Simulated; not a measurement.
# How long does PBE-QIDH take for C15H14?

C15H14 has 29 atoms, and is taken here with a charge of +1 and with spin multiplicity 2. A run at the PBE-QIDH/cc-pVDZ level (280 basis functions) took 2.8 min, on 4 threads of an Arm Neoverse V2. Every run below took under five minutes.

Neighbour distances: C–C 1.39 to 1.53 Å, C–H 1.09 to 1.10 Å. Single points, run with an electronic-structure code. Settings: unrestricted; no search from other starts. Each run used 4 threads of an Arm Neoverse V2.
- PBE-D4 (def2-SVP, 280 functions; started from an earlier run): 15 s; energy −578.63754 hartree
- PBE0-D4 (def2-SVP, 280 functions): 64 s; energy −578.70305 hartree
- PBE-QIDH (cc-pVDZ, 280 functions; 15 frozen orbitals; also forces): 2.8 min; energy −578.88138 hartree

No ratio to PBE-D4/def2-SVP is drawn for PBE0-D4/def2-SVP or PBE-QIDH/cc-pVDZ, since the runs differ in settings. ⟨S²⟩ of the unrestricted determinant reaches 0.92, against 0.75 for a pure spin state.

The PBE-QIDH/cc-pVDZ run was launched with `dft run in.yaml --threads 4 --pin off --events-out ev --progress --plain --max-ram 6963MiB`.

Each time is the wall time of a single run on a shared host, where other jobs can slow it. The times of the program are those of a development build of December 2026. Results belong to these settings; their convergence is not shown here.
